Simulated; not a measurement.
# How long does HSE06 take for Al36CN34?

The system is a supercell of composition Al36CN34 with a charge of +1 per cell. A run at the HSE06 level (71 atoms, 1×1×1 shifted k mesh) took 86 s, on 8 threads of an Intel Xeon 6975P-C (Granite Rapids), building on an earlier run. Every run below took under five minutes.

Cell: 71 atoms, edges of 9.389, 9.389 and 10.035 Å, angles of 90°, 90° and 120°, 10.79 Å³ per atom. Single points with forces, computed with an electronic-structure code. Settings: spin-polarised; total moment held. Each one ran with 8 threads of an Intel Xeon 6975P-C (Granite Rapids).
- PBE (plane waves to 420 eV with PAW (an earlier set); 2×2×2 shifted mesh; started from an earlier run; also populations, field gradients and analysis of states): 25 s; gap 0.73 eV, largest force 0.080 eV/Å, net moment 1.00 μB
- r²SCAN (plane waves to 500 eV with PAW (an earlier set); 1×1×1 shifted mesh): 15 s; gap 1.34 eV, largest force 0.230 eV/Å, net moment 1.00 μB
- HSE06 (plane waves to 420 eV with PAW (an earlier set); 1×1×1 shifted mesh; started from an earlier run; also populations, field gradients and analysis of states): 86 s; gap 1.69 eV, largest force 0.328 eV/Å, net moment 1.00 μB

No ratio to PBE is drawn for r²SCAN or HSE06, since the runs differ in settings.

The HSE06 run was launched with `dft run input.yaml --threads 8 --pin off --max-ram 19783MiB --backend cpu --events-out ev --progress --plain --runs-dir out`.

Each time is the wall time of a single run on a shared host, where other jobs can slow it. The program was a development build of December 2026, and later builds may differ in speed. With spin, its times can include a search for a lower state. Gaps lie between the cell's highest filled and lowest empty level on the k mesh. The 1×1×1 mesh is coarse, and a denser one would cost more. The results hold for the settings shown, and need not be converged.
